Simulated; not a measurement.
# GaNOF at 2 levels of theory: results, times and hardware

GaNOF (SMILES [F][Ga].[N][O]) has 4 atoms, and is taken here as neutral and with spin multiplicity 2. A run at the r²SCAN-D4/def2-SVP level (74 basis functions) needed 8.1 s, on 1 thread of an Intel Xeon 6975P-C (Granite Rapids).

Neighbour distances: Ga–F 1.80 Å, N–O 1.17 Å. No bond of normal length joins GaF and NO, which come within 2.37 Å. Single points, computed with an electronic-structure code. Settings: unrestricted. Each run used 1 thread of an Intel Xeon 6975P-C (Granite Rapids).
- r²SCAN-D4 (def2-SVP, 74 functions; no search from other starts): 8.1 s; energy −2154.08812 hartree
- HF (STO-3G, 33 functions): 4.5 s; energy −2126.53426 hartree

No ratio is drawn from the two times, since the runs differ in settings. ⟨S²⟩ of the unrestricted determinant reaches 2.03, against 0.75 for a pure spin state.

The r²SCAN-D4/def2-SVP run was launched with `dft run input.yaml --threads 1 --pin off --max-ram 2610MiB --events-out events.jsonl --progress --plain --runs-dir runs`.

Each time is the wall time of a single run on a shared host, where other jobs can slow it. The program was a development build of December 2026, and later builds may differ in speed. Unless noted, its times include a search for a lower state from other starts. The results hold for the settings shown, and need not be converged.
